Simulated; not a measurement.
How long does r²SCAN take for BSiHSeF?

BSiHSeF has 5 atoms, and is taken here as neutral and with spin multiplicity 2. A run at the r²SCAN-D4/def2-SVP level (83 basis functions) took 2.0 s, on 1 thread of an Intel Xeon 6975P-C (Granite Rapids). Every run below took under ten seconds.

Neighbour distances: Si–Se 2.13 Å, B–F 1.31 Å, B–H 1.17 Å. No bond of normal length joins BHF and SiSe, which come within 2.89 Å. Single points, computed with an electronic-structure code. Settings: unrestricted. Each one ran with 1 thread of an Intel Xeon 6975P-C (Granite Rapids).

Method     Basis                    Energy (hartree)  Wall time  Notes
r²SCAN-D4  def2-SVP (83 functions)  −2815.73228       2.0 s      no search from other starts
HF         STO-3G (38 functions)    −2782.08847       1.0 s

No cost ratio is given, since the runs differ in settings.

The r²SCAN-D4/def2-SVP run was launched with:
    dft run input.yaml --threads 1 --pin off --max-ram 2610MiB --events-out events.jsonl --progress --plain --runs-dir runs

Each time is the wall time of a single run on a host shared with other jobs, which makes it rough. The times of the program are those of a development build of December 2026. Unless noted, its times include a search for a lower state from other starts. Results belong to these settings; their convergence is not shown here.
